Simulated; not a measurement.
CoSi: results and run times by method

CoSi has 2 atoms, and is taken here as neutral and with spin multiplicity 2. A run at the RPA@PBE/def2-TZVPP level (106 basis functions) took 16 s, on one NVIDIA H100 GPU and 2 threads of an AMD EPYC 7R13 (Zen 3). Every run below took under a minute.

Neighbour distances: Co–Si 2.23 Å. Single points, run with an electronic-structure code. Settings: unrestricted.

Method   Basis                       Energy (hartree)  Correlation energy (hartree)  Wall time  Hardware                                            Notes
LDA      def2-TZVPP (106 functions)  −1668.49664       –                             10 s       1 × NVIDIA H100 + 2 threads, AMD EPYC 7R13 (Zen 3)
PBE      def2-TZVPP (106 functions)  −1671.82798       –                             28 s       1 × NVIDIA H100 + 2 threads, AMD EPYC 7R13 (Zen 3)
r²SCAN   def2-TZVPP (106 functions)  −1672.14932       –                             31 s       1 × NVIDIA H100 + 2 threads, AMD EPYC 7R13 (Zen 3)
HF       def2-TZVPP (106 functions)  −1670.26714       –                             48 s       1 thread, AMD EPYC 7R13 (Zen 3)
B3LYP    def2-TZVPP (106 functions)  −1672.24753       –                             37 s       1 × NVIDIA H100 + 2 threads, AMD EPYC 7R13 (Zen 3)
PBE0     def2-TZVPP (106 functions)  −1671.82784       –                             30 s       1 × NVIDIA H100 + 2 threads, AMD EPYC 7R13 (Zen 3)
ωB97M-V  def2-TZVPP (106 functions)  −1672.07818       –                             31 s       1 × NVIDIA H100 + 2 threads, AMD EPYC 7R13 (Zen 3)
B2PLYP   def2-TZVPP (106 functions)  −1671.76417       –                             29 s       1 × NVIDIA H100 + 2 threads, AMD EPYC 7R13 (Zen 3)  14 frozen orbitals
MP2      def2-mTZVP (55 functions)   −1670.44034       −0.18962                      18 s       1 thread, Arm Neoverse V2                           14 frozen orbitals; density fitting; also forces
RPA@PBE  def2-TZVPP (106 functions)  −1670.82642       −0.77537                      16 s       1 × NVIDIA H100 + 2 threads, AMD EPYC 7R13 (Zen 3)  14 frozen orbitals

No ratio to PBE/def2-TZVPP is drawn for the higher levels, because of different hardware or settings or searches for a lower state. ⟨S²⟩ of the unrestricted determinant reaches 3.34, against 0.75 for a pure spin state.

The RPA@PBE/def2-TZVPP run was launched with:
    dft run in.yaml --threads 2 --pin off --events-out ev --progress --plain --max-ram 24576MiB --backend cuda --devices 0, --max-vram 18GiB

Times are wall-clock times, each measured once on a shared host, where other jobs can slow it. Other jobs may have used the GPU too. The program was a development build of December 2026, and later builds may differ in speed. Unless noted, its times include a search for a lower state from other starts. Results belong to these settings; their convergence is not shown here.
